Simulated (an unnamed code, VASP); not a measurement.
# The cost of calculations on Sn5Ge

The system is a crystal of composition Sn5Ge. A run at the HSE06 level (6 atoms, 6×6×2 k mesh) finished in 2.1 min in the unnamed code, on one NVIDIA H100 GPU and 2 threads of an AMD EPYC 7R13 (Zen 3).

Cell: 6 atoms, space group P3m1, edges of 4.552, 4.552 and 11.108 Å, angles of 90°, 90° and 120°, 33.22 Å³ per atom. Single points with forces, stress and bands on a path, run with the unnamed code. Settings: a 6×6×2 k mesh; no spin polarisation.
- PBE (plane waves to 420 eV with PAW): 15 s on 2 threads of an AMD EPYC 7R13 (Zen 3); no gap, pressure 1.7 GPa, largest force 0.077 eV/Å
- r²SCAN (plane waves to 500 eV with PAW): 11 s on 2 threads of an AMD EPYC 7R13 (Zen 3); no gap, pressure 0.0 GPa, largest force 0.001 eV/Å
- HSE06 (plane waves to 420 eV with PAW; also fields on a grid): 2.1 min on one NVIDIA H100 GPU and 2 threads of an AMD EPYC 7R13 (Zen 3); no gap, pressure −0.2 GPa, largest force 0.029 eV/Å

No ratio to PBE is drawn for r²SCAN or HSE06, since the runs differ in hardware or settings.

Starting cell: 6 atoms, space group P3m1, edges of 4.611, 4.611 and 11.283 Å, angles of 90°, 90° and 120°, 34.63 Å³ per atom. Relaxation of cell and atoms, run with VASP 6.6.1. Settings: plane waves to 600 eV with PAW (Ge_d, Sn_d); a 6×6×2 k mesh; no spin polarisation. r²SCAN result: relaxed volume 33.23 Å³/atom, no gap.

r²SCAN includes a first step with PBE.

Each step of the r²SCAN (VASP) run was launched with `mpirun -np 1 vasp_std > vasp.out`.

Times are wall-clock times, each measured once on a host shared with other jobs, which makes it rough. Other jobs may have used the GPU too. The times of the unnamed code are those of a development build of December 2026. The results hold for the settings shown, and need not be converged.
